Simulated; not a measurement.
# Timings for CHP: PBE, CCSD(T) and more

CHP has 3 atoms, and is taken here as neutral and with spin multiplicity 5, which need not be its ground state. A run at the CCSD(T)/def2-QZVPP level (157 basis functions) needed 7.5 s, on 4 threads of an Arm Neoverse V2. Every run below took under a minute.

Neighbour distances: C–P 1.67 Å, C–H 1.09 Å. Single points, run with an electronic-structure code.

| Method | Basis | Energy (hartree) | Correlation energy (hartree) | Dipole (D) | Wall time | Hardware | Notes |
| --- | --- | --- | --- | --- | --- | --- | --- |
| PBE | 6-31G (24 functions) | −379.52325 | – | – | 0.45 s | 1 thread, AMD EPYC 7R13 (Zen 3) | unrestricted |
| r²SCAN | 6-31G (24 functions) | −379.69457 | – | 1.21 | 1.0 s | 1 thread, AMD EPYC 7R13 (Zen 3) | unrestricted; also forces |
| HF | 6-31G (24 functions) | −378.95118 | – | – | 0.15 s | 1 thread, AMD EPYC 7R13 (Zen 3) | unrestricted |
| B3LYP | 6-31G (24 functions) | −379.75505 | – | – | 0.48 s | 1 thread, AMD EPYC 7R13 (Zen 3) | unrestricted |
| r²SCAN0 | 6-31G (24 functions) | −379.69312 | – | – | 0.85 s | 1 thread, AMD EPYC 7R13 (Zen 3) | unrestricted |
| ωB97M-V | 6-31G (24 functions) | −379.69498 | – | 1.08 | 2.2 s | 1 thread, AMD EPYC 7R13 (Zen 3) | unrestricted; also forces |
| B2PLYP | 6-31G (24 functions) | −379.53484 | – | – | 0.46 s | 1 thread, AMD EPYC 7R13 (Zen 3) | 6 frozen orbitals; unrestricted |
| RPA@PBE | 6-31G (24 functions) | −379.09577 | −0.15419 | – | 0.46 s | 1 thread, AMD EPYC 7R13 (Zen 3) | 6 frozen orbitals; unrestricted |
| CCSD(T) | 6-31G (24 functions) | −379.03915 | −0.08797 | – | 0.71 s | 1 thread, AMD EPYC 7R13 (Zen 3) | 6 frozen orbitals; unrestricted; also forces |
| CCSD(T) | def2-QZVPP (157 functions) | −379.30077 | −0.25344 | – | 7.5 s | 4 threads, Arm Neoverse V2 | 6 frozen orbitals; unrestricted |
| CCSDT(Q) | 6-31G (24 functions) | −379.03959 | −0.08840 | – | 2.1 s | 1 thread, AMD EPYC 7R13 (Zen 3) | 6 frozen orbitals; unrestricted |
| CCSDTQ | 6-31G (24 functions) | −379.03960 | −0.08841 | – | 12 s | 1 × NVIDIA H100 + 2 threads, AMD EPYC 7R13 (Zen 3) | 6 frozen orbitals; unrestricted |
| full CI | 6-31G (24 functions) | −379.03956 | – | – | 2.4 s | 1 × NVIDIA H100 + 2 threads, AMD EPYC 7R13 (Zen 3) | 6 frozen orbitals; restricted open-shell |

No ratio to PBE/6-31G is drawn for the higher levels, because of different hardware or settings or searches for a lower state. CCSDTQ/6-31G lies 0.45 millihartree below CCSD(T)/6-31G.

The CCSD(T)/def2-QZVPP run was launched with `dft run in.yaml --threads 4 --pin off --events-out ev --progress --plain --max-ram 9574MiB`.

Each time is the wall time of a single run on a shared host, where other jobs can slow it. Other jobs may have used the GPU too. The program was a development build of December 2026, and later builds may differ in speed. Unless noted, its times include a search for a lower state from other starts. Results belong to these settings; their convergence is not shown here.
